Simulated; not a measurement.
# Si31H36 at 3 levels of theory: results, times and hardware

Si31H36 has 67 atoms, and is taken here with a charge of +1 and with spin multiplicity 2. A run at the PBE0-D4/def2-SVP level (738 basis functions) needed 34 s, on one NVIDIA H100 GPU and 4 threads of an AMD EPYC 7R13 (Zen 3). Every run below took under a minute.

Neighbour distances: Si–Si 2.34 to 2.36 Å, Si–H 1.51 Å. Single points, computed with an electronic-structure code. Settings: def2-SVP (738 functions); unrestricted; no search from other starts; density fitting. Each run used one NVIDIA H100 GPU and 4 threads of an AMD EPYC 7R13 (Zen 3).
- PBE-D4 (started from an earlier run): 14 s; energy −8988.89220 hartree
- revPBE-D4 (started from an earlier run): 17 s; energy −8991.83411 hartree
- PBE0-D4: 34 s; energy −8989.78594 hartree

No ratio to PBE-D4 is drawn for PBE0-D4, since the runs differ in settings.

The PBE0-D4 run was launched with `dft run in.yaml --threads 4 --pin off --events-out ev --progress --plain --max-ram 46080MiB --backend cuda --devices 0, --max-vram 37GiB`.

Times are wall-clock times, each measured once on a host shared with other jobs, which makes it rough. Other jobs may have used the GPU too. The times of the program are those of a development build of December 2026. The results hold for the settings shown, and need not be converged.
